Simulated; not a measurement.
# The cost of calculations on La2PN

The system is a crystal of composition La2PN. A run at the HSE06 level (4 atoms, 4×4×4 k mesh) needed 71 s, on 4 threads of an Arm Neoverse V2. Every run below took under five minutes.

Cell: 4 atoms, space group Cmmm, edges of 4.059, 4.059 and 5.753 Å, angles of 90°, 90° and 87.3°, 23.67 Å³ per atom. Single points with forces, stress and bands on a path, computed with an electronic-structure code. Settings: no spin polarisation. Each one ran with 4 threads of an Arm Neoverse V2.

| Method | Basis | k mesh | Gap (eV) | Pressure (GPa) | Wall time | Notes |
| --- | --- | --- | --- | --- | --- | --- |
| PBE | PAW, 420 eV | 6×6×4 | none | −0.1 | 2.0 s | also fields on a grid |
| r²SCAN | PAW, 500 eV | 6×6×4 | 0.02 | 0.3 | 4.5 s |  |
| HSE06 | PAW, 420 eV | 4×4×4 | 0.08 | −0.4 | 71 s |  |

No ratio to PBE is drawn for r²SCAN or HSE06, since the runs differ in settings.

The HSE06 run was launched with `dft run input.yaml --threads 4 --pin off --max-ram 3686MiB --backend cpu --events-out ev --progress --plain --runs-dir out`.

Each time is the wall time of a single run on a host shared with other jobs, which makes it rough. The times of the program are those of a development build of December 2026. Gaps are read on the k mesh, which can miss the band edges. The results hold for the settings shown, and need not be converged.
